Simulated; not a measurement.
# Timings for BNS: r²SCAN and CCSD(T)

BNS (SMILES B#[N+][S-]) has 3 atoms, and is taken here as neutral and with spin multiplicity 3, which need not be its ground state. A run at the CCSD(T)/def2-TZVPP level (104 basis functions) finished in 17 s, on 1 thread of an Arm Neoverse V1. Every run below took under a minute.

Neighbour distances: N–S 1.58 Å, B–N 1.26 Å. Single point, run with an electronic-structure code. Settings: def2-TZVPP (104 functions); unrestricted. CCSD(T) (7 frozen orbitals) took 17 s on 1 thread of an Arm Neoverse V1. Result: energy −477.05840 hartree, correlation energy −0.44414 hartree.

⟨S²⟩ of the unrestricted determinant reaches 2.15, against 2.00 for a pure spin state.

Another geometry was used too. Neighbour distances: N–S 1.59 Å, B–N 1.26 Å. Single point, computed with an electronic-structure code. Settings: def2-SVP (46 functions); unrestricted; no search from other starts. r²SCAN-D4 took 1.9 s on 1 thread of an Arm Neoverse V1. Result: energy −477.40931 hartree.

The CCSD(T)/def2-TZVPP run was launched with `dft run input.yaml --threads 1 --pin off --max-ram 2610MiB --events-out events.jsonl --progress --plain --runs-dir runs`.

Times are wall-clock times, each measured once on a host shared with other jobs, which makes it rough. The times of the program are those of a development build of December 2026. Unless noted, its times include a search for a lower state from other starts. The results hold for the settings shown, and need not be converged.
